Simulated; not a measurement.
# TaH2SO2F: results and run times by method

TaH2SO2F (SMILES [OH][Ta]([OH])([F])=[S]) has 7 atoms, and is taken here as neutral and with spin multiplicity 3, which need not be its ground state. A run at the RPA@r²SCAN/def2-SVPD level (147 basis functions) took 52 s, on 4 threads of an Arm Neoverse V2. Every run below took under a minute.

Neighbour distances: Ta–S 2.16 Å, Ta–F 1.87 Å, Ta–O 1.88 Å, O–H 0.96 Å. Single point, computed with an electronic-structure code. Settings: def2-SVPD (147 functions); unrestricted; core potential. RPA@r²SCAN (8 frozen orbitals) took 52 s on 4 threads of an Arm Neoverse V2. Result: energy −705.42507 hartree, correlation energy −1.40925 hartree.

Another geometry was used too. Neighbour distances: Ta–S 2.10 Å, Ta–F 1.95 Å, Ta–O 1.89 Å, O–H 0.98 to 1.01 Å. The geometry need not be a minimum. Single point with forces, computed with an electronic-structure code. Settings: def2-mTZVPP (145 functions); unrestricted; core potential. ωB97 took 40 s on 4 threads of an Arm Neoverse V2. Result: energy −706.84811 hartree, dipole 2.79 D.

The RPA@r²SCAN/def2-SVPD run was launched with `dft run in.yaml --threads 4 --pin off --events-out ev --progress --plain --max-ram 10444MiB`.

Times are wall-clock times, each measured once on a shared host, where other jobs can slow it. The program was a development build of December 2026, and later builds may differ in speed. Unless noted, its times include a search for a lower state from other starts. The results hold for the settings shown, and need not be converged.
